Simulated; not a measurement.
# BNH5OF at 2 levels of theory: results, times and hardware

BNH5OF has 9 atoms, and is taken here as neutral and with spin multiplicity 1. A geometry optimisation at the PBE0-D4/def2-SVP level (81 basis functions) finished in 16 s, on 2 threads of an Intel Xeon 6975P-C (Granite Rapids). Every run below took under a minute.

Neighbour distances at the start include: B–F 1.33 Å, B–O 1.36 Å, B–N 1.48 Å, O–H 0.96 Å. No bond of normal length joins BNH3OF and H2, which come within 2.21 Å. Geometry optimisation, computed with an electronic-structure code. Settings: def2-SVP (81 functions). PBE0-D4 took 16 s on 2 threads of an Intel Xeon 6975P-C (Granite Rapids). Result: energy −257.33721 hartree, dipole 3.64 D.

Neighbour distances at the start include: B–F 1.34 Å, B–O 1.39 Å, B–N 1.41 Å, O–H 0.96 Å. No bond of normal length joins BNH3OF and H2, which come within 2.22 Å. Geometry optimisation, run with an electronic-structure code. Settings: def2-SVP (81 functions). r²SCAN-D4 took 40 s on 2 threads of an Arm Neoverse V1. Result: energy −257.48073 hartree, dipole 3.70 D.

The PBE0-D4 run was launched with `dft run input.yaml --threads 2 --pin off --max-ram 3072MiB --backend cpu --events-out ev --progress --plain --runs-dir out`.

Each time is the wall time of a single run on a host shared with other jobs, which makes it rough. The program was a development build of December 2026, and later builds may differ in speed. Unless noted, its times include a search for a lower state from other starts. Results belong to these settings; their convergence is not shown here.
